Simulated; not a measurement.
What PBE and CCSD(T) cost for CHNaS

CHNaS has 4 atoms, and is taken here as neutral and with spin multiplicity 1. A run at the CCSD(T)/def2-TZVPP level (119 basis functions) finished in 10 s, on 2 threads of an Arm Neoverse V2. Every run below took under a minute.

Neighbour distances: C–S 1.58 Å, Na–C 2.24 Å, S–H 1.44 Å. Single points, computed with an electronic-structure code. Settings: def2-TZVPP (119 functions). Each one ran with 2 threads of an Arm Neoverse V2.

Method     Energy (hartree)  Correlation energy (hartree)  HOMO–LUMO gap (eV)  Wall time  Notes
PBE-D4     −598.76620        –                             –                   1.1 s
r²SCAN-D4  −599.01514        –                             –                   2.8 s
B3LYP-D4   −599.13476        –                             –                   1.5 s
PBE0-D4    −598.80641        –                             2.18                1.5 s
ωB97M-V    −599.04316        –                             –                   6.0 s
CCSD(T)    −598.28346        −0.55051                      –                   10 s       7 frozen orbitals

With matching settings and hardware, r²SCAN-D4 took about 2.7 times as long as PBE-D4, ωB97M-V about 5.7 times and CCSD(T) about 9.5 times.

The CCSD(T) run was launched with:
    dft run in.yaml --threads 2 --pin off --events-out ev --progress --plain --max-ram 4352MiB

Each time is the wall time of a single run on a host shared with other jobs, which makes it rough. The times of the program are those of a development build of December 2026. Unless noted, its times include a search for a lower state from other starts. The results hold for the settings shown, and need not be converged.
